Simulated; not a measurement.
# How long does HSE06 take for RhPd?

The system is a crystal of composition RhPd. A run at the HSE06 level (2 atoms, 6×6×6 k mesh) took 15 s, on one NVIDIA H100 GPU and 2 threads of an AMD EPYC 7R13 (Zen 3). Every run below took under five minutes.

Cell: 2 atoms, space group R-3m, edges of 4.769 Å, angles of 33.6°, 14.81 Å³ per atom. Single points with forces and stress, run with an electronic-structure code. Settings: a 6×6×6 k mesh; no spin polarisation.

| Method | Basis | Gap (eV) | Pressure (GPa) | Wall time | Hardware | Notes |
| --- | --- | --- | --- | --- | --- | --- |
| PBE | PAW, 420 eV | none | −2.2 | 2.9 s | 1 thread, Intel Xeon at 2.5 GHz (Skylake/Cascade Lake) |  |
| r²SCAN | PAW, 500 eV | none | −7.3 | 7.9 s | 2 threads, Intel Xeon at 2.5 GHz (Skylake/Cascade Lake) | also bands on a path |
| HSE06 | PAW, 420 eV | none | −9.0 | 15 s | 1 × NVIDIA H100 + 2 threads, AMD EPYC 7R13 (Zen 3) |  |
| PBE0 | PAW, 420 eV | none | −9.0 | 2.2 min | 2 threads, Intel Xeon at 2.5 GHz (Skylake/Cascade Lake) |  |

No ratio to PBE is drawn for r²SCAN, HSE06 or PBE0, since the runs differ in hardware and settings.

The PBE0 run was launched with `dft run input.yaml --threads 2 --pin off --max-ram 5632MiB --backend cpu --events-out ev --progress --plain --runs-dir out`.

Times are wall-clock times, each measured once on a shared host, where other jobs can slow it. Other jobs may have used the GPU too. The times of the program are those of a development build of December 2026. Results belong to these settings; their convergence is not shown here.
